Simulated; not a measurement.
How long does PBE0 take for Si7H3?

Si7H3 has 10 atoms, and is taken here with a charge of −1 and with spin multiplicity 3, which need not be its ground state. A run at the PBE0-D4/def2-TZVPD level (328 basis functions) finished in 51 s, on 4 threads of an Arm Neoverse V1.

Neighbour distances: Si–Si 2.32 to 2.71 Å, Si–H 1.54 to 1.75 Å. Single points, computed with an electronic-structure code. Settings: def2-TZVPD (328 functions); unrestricted; no search from other starts. Each one ran with 4 threads of an Arm Neoverse V1.

Method   Energy (hartree)  Wall time  Notes
PBE-D4   −2027.29576       35 s       started from an earlier run
PBE0-D4  −2027.45225       51 s

No cost ratio is given, since the runs differ in settings. The highest filled level lies above zero in at least one run, where the extra charge is then held only by the finite basis.

The PBE0-D4 run was launched with:
    dft run in.yaml --threads 4 --pin off --events-out ev --progress --plain --max-ram 4787MiB

Each time is the wall time of a single run on a shared host, where other jobs can slow it. The program was a development build of December 2026, and later builds may differ in speed. The results hold for the settings shown, and need not be converged.
